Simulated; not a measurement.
# Li63YO32: results and run times by method

The system is a supercell of composition Li63YO32. A run at the HSE06 level (96 atoms, 1×1×1 shifted k mesh) took 12 s, on one NVIDIA GB200 GPU and 8 threads of an Arm Neoverse V2. Every run below took under a minute.

Cell: 96 atoms, edges of 9.160 Å, angles of 90°, 8.01 Å³ per atom. Single point with forces, populations and analysis of states, computed with an electronic-structure code. Settings: plane waves to 420 eV with PAW; a 1×1×1 shifted k mesh; no spin polarisation; symmetry off. HSE06 took 12 s on one NVIDIA GB200 GPU and 8 threads of an Arm Neoverse V2. Result: gap 1.38 eV, largest force 0.299 eV/Å.

Starting cell: 96 atoms, edges of 9.160 Å, angles of 90°, 8.01 Å³ per atom. Its atoms' positions may differ from those above. Relaxation of the atoms, computed with an electronic-structure code. Further output: populations. Settings: plane waves to 420 eV with PAW; a 1×1×1 shifted k mesh; no spin polarisation; symmetry off. PBEsol took 13 s on one NVIDIA GB200 GPU and 8 threads of an Arm Neoverse V2. Result: gap 0.69 eV.

The HSE06 run was launched with `dft run in.yaml --threads 8 --pin off --max-ram 118750MiB --runs-dir r --events-out ev --progress --plain --backend cuda --devices 0, --max-vram 170GiB`.

Times are wall-clock times, each measured once on a host shared with other jobs, which makes it rough. Other jobs may have used the GPU too. The times of the program are those of a development build of December 2026. Gaps lie between the cell's highest filled and lowest empty level on the k mesh. The results hold for the settings shown, and need not be converged.
